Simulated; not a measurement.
# C5H7ClN2O: results and run times by method

C5H7ClN2O (SMILES COc1cc(Cl)nn1C) has 16 atoms, and is taken here as neutral and with spin multiplicity 1. A run at the CCSD(T)/def2-SVP level (165 basis functions) took 79 s, on 4 threads of an Arm Neoverse V1.

Neighbour distances include: C–Cl 1.73 Å, C–O 1.35 to 1.42 Å, N–N 1.36 Å, C–N 1.33 to 1.45 Å. Single points, computed with an electronic-structure code. Each one ran with 4 threads of an Arm Neoverse V1.

| Method | Basis | Energy (hartree) | Correlation energy (hartree) | Wall time | Notes |
| --- | --- | --- | --- | --- | --- |
| MP2 | def2-TZVPP (388 functions) | −838.42278 | −1.64492 | 16 s | 13 frozen orbitals |
| CCSD(T) | def2-SVP (165 functions) | −837.61523 | −1.42338 | 79 s | 13 frozen orbitals |

No ratio is drawn from the two times, since the runs differ in settings.

Another geometry was used too. Neighbour distances include: C–Cl 1.70 Å, C–O 1.35 to 1.41 Å, N–N 1.34 Å, C–N 1.32 to 1.43 Å. Single point, computed with an electronic-structure code. Settings: def2-SVP (165 functions); no search from other starts. r²SCAN-D4 took 2.5 s on 4 threads of an Arm Neoverse V1. Result: energy −838.97576 hartree.

The CCSD(T)/def2-SVP run was launched with `dft run input.yaml --threads 4 --pin off --max-ram 7830MiB --events-out events.jsonl --progress --plain --runs-dir runs`.

Each time is the wall time of a single run on a host shared with other jobs, which makes it rough. The program was a development build of December 2026, and later builds may differ in speed. Unless noted, its times include a search for a lower state from other starts. Results belong to these settings; their convergence is not shown here.
